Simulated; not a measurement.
# Timings for CH6AsB: r²SCAN, CCSD(T) and more

CH6AsB (SMILES [CH2]B[AsH3+]) has 9 atoms, and is taken here with a charge of +1 and with spin multiplicity 2. A run at the CCSD(T)/def2-SVP level (90 basis functions) finished in 13 s, on 2 threads of an Intel Xeon Platinum 8259CL (Cascade Lake). Every run below took under a minute.

Neighbour distances include: B–As 2.06 Å, B–C 1.51 Å, As–H 1.50 Å, C–H 1.10 Å. Single points, run with an electronic-structure code. Settings: unrestricted. Hardware for each run: 2 threads of an Intel Xeon Platinum 8259CL (Cascade Lake).

| Method | Basis | Energy (hartree) | Correlation energy (hartree) | Wall time | Notes |
| --- | --- | --- | --- | --- | --- |
| PBE0 | def2-TZVPD (182 functions) | −2301.75035 | – | 6.9 s | also forces |
| MP2 | def2-TZVPP (194 functions) | −2300.47593 | −0.50709 | 8.1 s | 11 frozen orbitals |
| CCSD(T) | def2-SVP (90 functions) | −2300.10374 | −0.48663 | 13 s | 11 frozen orbitals |

No ratio to PBE0/def2-TZVPD is drawn for MP2/def2-TZVPP or CCSD(T)/def2-SVP, since the runs differ in settings.

Another geometry was used too. Neighbour distances include: B–As 2.04 Å, B–C 1.48 Å, As–H 1.47 to 1.48 Å, C–H 1.08 Å. Single point, computed with an electronic-structure code. Settings: def2-SVP (90 functions); unrestricted; no search from other starts. r²SCAN-D4 took 2.2 s on 2 threads of an Intel Xeon Platinum 8259CL (Cascade Lake). Result: energy −2301.71156 hartree.

The CCSD(T)/def2-SVP run was launched with `dft run input.yaml --threads 2 --pin off --max-ram 4350MiB --events-out events.jsonl --progress --plain --runs-dir runs`.

Times are wall-clock times, each measured once on a host shared with other jobs, which makes it rough. The program was a development build of December 2026, and later builds may differ in speed. Unless noted, its times include a search for a lower state from other starts. The results hold for the settings shown, and need not be converged.
